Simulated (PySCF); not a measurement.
# C6H11As: results and run times by method

C6H11As (SMILES C#CC[AsH]CCC) has 18 atoms, and is taken here as neutral and with spin multiplicity 1. An NMR calculation at the PBE0/pcSseg-1 level (198 basis functions) took 29 s in PySCF, on 1 thread of an Arm Neoverse V2. Every run below took under a minute.

Neighbour distances: C–As 1.97 to 2.00 Å, C–C 1.21 to 1.52 Å, As–H 1.53 Å, C–H 1.07 to 1.10 Å. NMR calculations, computed with PySCF 2.14.0 (with in-house routines). Settings: pcSseg-1 (198 functions); density fitting. Each one ran with 1 thread of an Arm Neoverse V2.

| Method | Mean C shielding (ppm) | Mean H shielding (ppm) | HOMO–LUMO gap (eV) | Wall time | Notes |
| --- | --- | --- | --- | --- | --- |
| PBE | 140.4 | 29.42 | 5.24 | 37 s |  |
| PBE0 | 145.3 | 29.45 | 7.27 | 29 s | continuum solvent, dichloromethane |

No cost ratio is given, since the runs differ in settings.

Times are wall-clock times, each measured once on a shared host, where other jobs can slow it. Results belong to these settings; their convergence is not shown here.
